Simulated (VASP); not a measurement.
# How long does r²SCAN take for Ba2VCoO6?

The system is a crystal of composition Ba2VCoO6. A run at the r²SCAN level (10 atoms, 7×7×7 k mesh) took 13 min in VASP, with 1 MPI rank on an AMD EPYC 7R13 (Zen 3).

Cell: 20 atoms, space group Fm-3m, edges of 11.569, 5.785 and 5.785 Å, angles of 60°, 13.69 Å³ per atom. Single point with forces, stress, populations and fields on a grid, run with VASP 6.6.1. Settings: plane waves to 600 eV with PAW (Ba_sv, Co, O, V_sv); a 2×4×4 shifted k mesh; spin-polarised. PBE+U (U = 3.46 eV on Co, 1.55 eV on V) took 15 min with 1 MPI rank on an Intel Xeon Platinum 8488C (Sapphire Rapids). Result: no gap, pressure −6.4 GPa, largest force 0.303 eV/Å, net moment 7.93 μB.

Another cell: 10 atoms, space group Fm-3m, edges of 5.655 Å, angles of 60°, 12.79 Å³ per atom. Single point with forces, stress and fields on a grid, computed with VASP 6.6.1. Settings: plane waves to 660 eV with PAW (Ba_sv, Co, O, V_sv); a 7×7×7 k mesh; no spin polarisation. r²SCAN took 13 min with 1 MPI rank on an AMD EPYC 7R13 (Zen 3). Result: gap 0.52 eV, pressure −6.5 GPa, largest force 1.463 eV/Å.

The forces show that the atoms are well away from equilibrium. The time of r²SCAN includes a first step with PBE, which took 3.2 min.

Each step of the r²SCAN run was launched with `mpirun -np 1 vasp_std > vasp.out`.

Times are wall-clock times, each measured once on a host shared with other jobs, which makes it rough. Gaps are read on the k mesh, which can miss the band edges. The results hold for the settings shown, and need not be converged.
